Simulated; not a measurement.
# Timings for LiSbSe2: PBE, G₀W₀@PBE and more

The system is a crystal of composition LiSbSe2. A run at the G₀W₀@PBE level (4 atoms, 4×4×4 k mesh) took 24 min, on 2 threads of an Arm Neoverse V2.

Cell: 4 atoms, space group R-3m, edges of 6.958 Å, angles of 33.8°, 23.21 Å³ per atom. Single points, computed with an electronic-structure code. Settings: no spin polarisation.
- PBE (plane waves to 420 eV with PAW; 6×6×6 mesh; also fields on a grid and optical spectra): 79 s on 4 threads of an Arm Neoverse V1; gap 0.67 eV
- r²SCAN (plane waves to 500 eV with PAW; 6×6×6 mesh; also forces and stress): 7.3 s on 4 threads of an Arm Neoverse N1; gap 0.91 eV, pressure 0.0 GPa, largest force 0.000 eV/Å
- HSE06 (plane waves to 420 eV with PAW; 4×4×4 mesh; also forces, stress and bands on a path): 63 s on 4 threads of an Arm Neoverse V1; gap 1.10 eV, pressure −1.0 GPa, largest force 0.098 eV/Å
- G₀W₀@HSE06 (plane waves to 420 eV with PAW; 4×4×4 mesh; 349 empty bands; screening to 140 eV; contour deformation): 12 min on 2 threads of an Arm Neoverse V2; gap 1.26 eV
- G₀W₀@PBE (plane waves to 420 eV with PAW; 4×4×4 mesh; 641 empty bands; screening to 210 eV; contour deformation): 24 min on 2 threads of an Arm Neoverse V2; gap 1.11 eV

No ratio to PBE is drawn for the higher levels, since the runs differ in hardware or settings. The 1.26 eV of G₀W₀@HSE06 is a quasiparticle gap; its starting point has 1.10 eV.

The G₀W₀@PBE run was launched with `dft run input.yaml --threads 2 --pin off --max-ram 3686MiB --backend cpu --events-out ev --progress --plain --runs-dir out`.

Times are wall-clock times, each measured once on a shared host, where other jobs can slow it. The program was a development build of December 2026, and later builds may differ in speed. Gaps are read on the k mesh, which can miss the band edges. The results hold for the settings shown, and need not be converged.
